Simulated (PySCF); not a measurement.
What HF and M06-L cost for SmB2H8

SmB2H8 has 11 atoms, and is taken here as neutral and with spin multiplicity 1. A run at the M06-L level (99 basis functions) finished in 13 s in PySCF, on 2 threads of an Intel Xeon Platinum 8259CL (Cascade Lake), building on an earlier run. Every run below took under a minute.

Neighbour distances: Sm–B 2.64 Å, Sm–H 2.45 to 2.46 Å, B–H 1.21 to 1.26 Å. Single points with forces, computed with PySCF 2.14.0. Settings: Sm lcecp-0-SVP with ECP52, B def2-SVP, H def2-SVP (99 functions); density fitting; 6 f electrons in the core, outside the multiplicity; started from an earlier run. Each one ran with 2 threads of an Intel Xeon Platinum 8259CL (Cascade Lake).

Method  Energy (hartree)  HOMO–LUMO gap (eV)  Dipole (D)  Wall time
M06-L   −83.36590         5.29                0.01        13 s
HF      −82.47678         11.74               0.02        3.3 s

No ratio is drawn from the two times, because of a start from an earlier run.

The M06-L run was launched with:
    OMP_NUM_THREADS=2 python run.py

Times are wall-clock times, each measured once on a shared host, where other jobs can slow it. Results belong to these settings; their convergence is not shown here.
